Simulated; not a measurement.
# C2H3BO at 6 levels of theory: results, times and hardware

C2H3BO has 7 atoms, and is taken here as neutral and with spin multiplicity 1. A run at the CCSD(T)/def2-TZVPP level (166 basis functions) needed 26 s, on 2 threads of an Arm Neoverse V1.

Neighbour distances: B–O 1.20 Å, C–C 1.20 Å, C–H 1.06 to 1.07 Å, B–H 1.17 Å. No bond of normal length joins BHO and C2H2, which come within 2.74 Å. Single points, computed with an electronic-structure code. Settings: def2-TZVPP (166 functions). Each run used 2 threads of an Arm Neoverse V1.

| Method | Energy (hartree) | Correlation energy (hartree) | HOMO–LUMO gap (eV) | Wall time | Notes |
| --- | --- | --- | --- | --- | --- |
| PBE-D4 | −177.88673 | – | – | 1.2 s |  |
| r²SCAN-D4 | −178.00491 | – | – | 2.4 s |  |
| B3LYP-D4 | −178.13069 | – | – | 1.8 s |  |
| PBE0-D4 | −177.89153 | – | 8.61 | 1.7 s |  |
| ωB97M-V | −178.04824 | – | – | 5.5 s |  |
| CCSD(T) | −177.74750 | −0.68494 | – | 26 s | 4 frozen orbitals |

With matching settings and hardware, r²SCAN-D4 took about 1.9 times as long as PBE-D4, ωB97M-V about 4.4 times and CCSD(T) about 20 times.

The CCSD(T) run was launched with `dft run in.yaml --threads 2 --pin off --events-out ev --progress --plain --max-ram 4352MiB`.

Times are wall-clock times, each measured once on a host shared with other jobs, which makes it rough. The program was a development build of December 2026, and later builds may differ in speed. Unless noted, its times include a search for a lower state from other starts. The results hold for the settings shown, and need not be converged.
